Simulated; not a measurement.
# C24H8N16Ni: results and run times by method

C24H8N16Ni has 49 atoms, and is taken here with a charge of −1 and with spin multiplicity 2. A run at the PBE0-D4/def2-TZVP level (1333 basis functions) needed 65 s, on one NVIDIA H100 GPU and 4 threads of an AMD EPYC 7R13 (Zen 3). Every run below took under five minutes.

Neighbour distances: Ni–N 1.91 Å, C–N 1.31 to 1.38 Å, C–C 1.40 to 1.46 Å, C–H 1.10 Å. Single points, computed with an electronic-structure code. Settings: def2-TZVP (1333 functions); unrestricted; no search from other starts; density fitting. Each run used one NVIDIA H100 GPU and 4 threads of an AMD EPYC 7R13 (Zen 3).
- PBE-D4 (started from an earlier run): 33 s; energy −3302.44097 hartree
- r²SCAN-D4 (started from an earlier run): 34 s; energy −3303.70434 hartree
- PBE0-D4: 65 s; energy −3302.39779 hartree

No ratio to PBE-D4 is drawn for r²SCAN-D4 or PBE0-D4, because of different settings or a start from an earlier run.

The PBE0-D4 run was launched with `dft run in.yaml --threads 4 --pin off --events-out ev --progress --plain --max-ram 66560MiB --backend cuda --devices 0, --max-vram 37GiB`.

Each time is the wall time of a single run on a host shared with other jobs, which makes it rough. Other jobs may have used the GPU too. The program was a development build of December 2026, and later builds may differ in speed. The results hold for the settings shown, and need not be converged.
